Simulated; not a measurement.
# C4H6FNa at 2 levels of theory: results, times and hardware

C4H6FNa has 12 atoms, and is taken here as neutral and with spin multiplicity 1. A run at the r²SCAN-D4/def2-SVP level (115 basis functions) took 2.2 s, on 2 threads of an Arm Neoverse V2. Every run below took under ten seconds.

Neighbour distances include: Na–F 2.62 Å, Na–C 2.18 to 2.90 Å, C–F 1.43 Å, C–C 1.31 to 1.56 Å. No bond of normal length joins C4H4FNa, H and H, which come within 0.80 Å. Single points, computed with an electronic-structure code. Hardware for each run: 2 threads of an Arm Neoverse V2.
- r²SCAN-D4 (def2-SVP, 115 functions; no search from other starts): 2.2 s; energy −417.61611 hartree
- HF (STO-3G, 40 functions): 0.16 s; energy −410.81825 hartree

No ratio is drawn from the two times, since the runs differ in settings.

The r²SCAN-D4/def2-SVP run was launched with `dft run input.yaml --threads 2 --pin off --max-ram 4350MiB --events-out events.jsonl --progress --plain --runs-dir runs`.

Each time is the wall time of a single run on a host shared with other jobs, which makes it rough. The program was a development build of December 2026, and later builds may differ in speed. Unless noted, its times include a search for a lower state from other starts. Results belong to these settings; their convergence is not shown here.
